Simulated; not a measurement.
What r²SCAN and PBE0 cost for GeHTeOCl

GeHTeOCl (SMILES [OH][Ge]([Cl])=[Te]) has 5 atoms, and is taken here as neutral and with spin multiplicity 3, which need not be its ground state. A run at the PBE0/def2-TZVPD level (208 basis functions) finished in 4.1 min, on 1 thread of an Intel Xeon at 2.5 GHz (Skylake/Cascade Lake). Every run below took under five minutes.

Neighbour distances: Ge–Te 2.35 Å, Ge–Cl 2.16 Å, Ge–O 1.75 Å, O–H 0.97 Å. Single point, run with an electronic-structure code. Settings: def2-TZVPD (208 functions); unrestricted; core potential. PBE0 took 4.1 min on 1 thread of an Intel Xeon at 2.5 GHz (Skylake/Cascade Lake). Result: energy −2880.62180 hartree.

Another geometry was used too. Neighbour distances: Ge–Te 2.41 Å, Ge–Cl 2.15 Å, Ge–O 1.75 Å, O–H 0.96 Å. Single point, computed with an electronic-structure code. Settings: def2-SVP (95 functions); unrestricted; no search from other starts; core potential. r²SCAN-D4 took 12 s on 1 thread of an Intel Xeon at 2.5 GHz (Skylake/Cascade Lake). Result: energy −2880.61764 hartree.

The PBE0/def2-TZVPD run was launched with:
    dft run input.yaml --threads 1 --pin off --max-ram 2610MiB --events-out events.jsonl --progress --plain --runs-dir runs

Times are wall-clock times, each measured once on a shared host, where other jobs can slow it. The times of the program are those of a development build of December 2026. Unless noted, its times include a search for a lower state from other starts. The results hold for the settings shown, and need not be converged.
